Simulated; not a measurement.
# C2H3BeN at 3 levels of theory: results, times and hardware

C2H3BeN has 7 atoms, and is taken here as neutral and with spin multiplicity 3, which need not be its ground state. A run at the PBE0-D4/def2-TZVP level (130 basis functions) took 10 s, on 4 threads of an Arm Neoverse V1.

Neighbour distances: C–N 1.16 Å, Be–C 1.66 to 1.67 Å, C–H 1.10 Å. Single points, computed with an electronic-structure code. Settings: def2-TZVP (130 functions); unrestricted; no search from other starts. Each one ran with 4 threads of an Arm Neoverse V1.

| Method | Energy (hartree) | Wall time | Notes |
| --- | --- | --- | --- |
| PBE-D4 | −147.16548 | 4.1 s | started from an earlier run |
| r²SCAN-D4 | −147.27607 | 8.5 s | started from an earlier run |
| PBE0-D4 | −147.17481 | 10 s |  |

No ratio to PBE-D4 is drawn for r²SCAN-D4 or PBE0-D4, because of different settings or a start from an earlier run.

The PBE0-D4 run was launched with `dft run in.yaml --threads 4 --pin off --events-out ev --progress --plain --max-ram 3916MiB`.

Each time is the wall time of a single run on a host shared with other jobs, which makes it rough. The times of the program are those of a development build of December 2026. The results hold for the settings shown, and need not be converged.
